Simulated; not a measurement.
# Timings for C2H9GeN: HF and r²SCAN

C2H9GeN (SMILES C[NH+](C)[GeH2-]) has 13 atoms, and is taken here as neutral and with spin multiplicity 1. A run at the r²SCAN-D4/def2-SVP level (119 basis functions) needed 2.0 s, on 2 threads of an Arm Neoverse V2. Every run below took under ten seconds.

Neighbour distances include: Ge–N 2.23 Å, C–N 1.45 Å, Ge–H 1.63 Å, N–H 1.01 Å. Single points, run with an electronic-structure code. Each run used 2 threads of an Arm Neoverse V2.

| Method | Basis | Energy (hartree) | Wall time | Notes |
| --- | --- | --- | --- | --- |
| r²SCAN-D4 | def2-SVP (119 functions) | −2212.89698 | 2.0 s | no search from other starts |
| HF | STO-3G (42 functions) | −2185.47387 | 0.20 s |  |

No cost ratio is given, since the runs differ in settings.

The r²SCAN-D4/def2-SVP run was launched with `dft run input.yaml --threads 2 --pin off --max-ram 4350MiB --events-out events.jsonl --progress --plain --runs-dir runs`.

Each time is the wall time of a single run on a host shared with other jobs, which makes it rough. The program was a development build of December 2026, and later builds may differ in speed. Unless noted, its times include a search for a lower state from other starts. The results hold for the settings shown, and need not be converged.
